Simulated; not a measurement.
CH11NOSi3 at 2 levels of theory: results, times and hardware

CH11NOSi3 (SMILES CO[SiH](N)[SiH2][SiH3]) has 17 atoms, and is taken here as neutral and with spin multiplicity 1. A geometry optimisation at the B3LYP/STO-3G level (53 basis functions) took 77 s, on 1 thread of an Intel Xeon Platinum 8375C (Ice Lake).

Neighbour distances at the start include: Si–Si 2.32 Å, Si–O 1.63 Å, Si–N 1.74 Å, C–O 1.37 Å. Geometry optimisations, run with an electronic-structure code. Settings: STO-3G (53 functions).

Method  Energy (hartree)  Dipole (D)  Wall time  Hardware                                                Notes
BLYP    −1030.69496       0.90        3.4 min    1 thread, Intel Xeon at 2.5 GHz (Skylake/Cascade Lake)
B3LYP   −1030.91885       0.79        77 s       1 thread, Intel Xeon Platinum 8375C (Ice Lake)          no search from other starts

No ratio is drawn from the two times, since the runs differ in hardware and settings.

The B3LYP run was launched with:
    dft run input.yaml --threads 1 --pin off --max-ram 2048MiB --backend cpu --events-out ev --progress --plain --runs-dir out

Times are wall-clock times, each measured once on a host shared with other jobs, which makes it rough. The program was a development build of December 2026, and later builds may differ in speed. Unless noted, its times include a search for a lower state from other starts. Results belong to these settings; their convergence is not shown here.
